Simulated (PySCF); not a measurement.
# What WP04 and PBE0 cost for C2H11FOSSi2

C2H11FOSSi2 (SMILES C[SiH](F)CO[SiH3].S) has 18 atoms, and is taken here as neutral and with spin multiplicity 1. An NMR calculation at the PBE0/pcSseg-1 level (195 basis functions) took 81 s in PySCF, on 1 thread of an Arm Neoverse N1. Every run below took under five minutes.

Neighbour distances include: Si–F 1.62 Å, Si–O 1.62 Å, Si–C 1.89 to 1.91 Å, C–O 1.41 Å. No bond of normal length joins C2H9FOSi2 and H2S, which come within 2.04 Å. NMR calculations, computed with PySCF 2.14.0 (with in-house routines). Settings: pcSseg-1 (195 functions); density fitting. Each one ran with 1 thread of an Arm Neoverse N1.

| Method | Mean C shielding (ppm) | Mean H shielding (ppm) | HOMO–LUMO gap (eV) | Wall time | Notes |
| --- | --- | --- | --- | --- | --- |
| PBE0 | 156.8 | 28.70 | 6.62 | 81 s | also field gradients |
| WP04 | 144.6 | 29.35 | 6.06 | 76 s |  |

No cost ratio is given, since the runs differ in settings.

Each time is the wall time of a single run on a host shared with other jobs, which makes it rough. The results hold for the settings shown, and need not be converged.
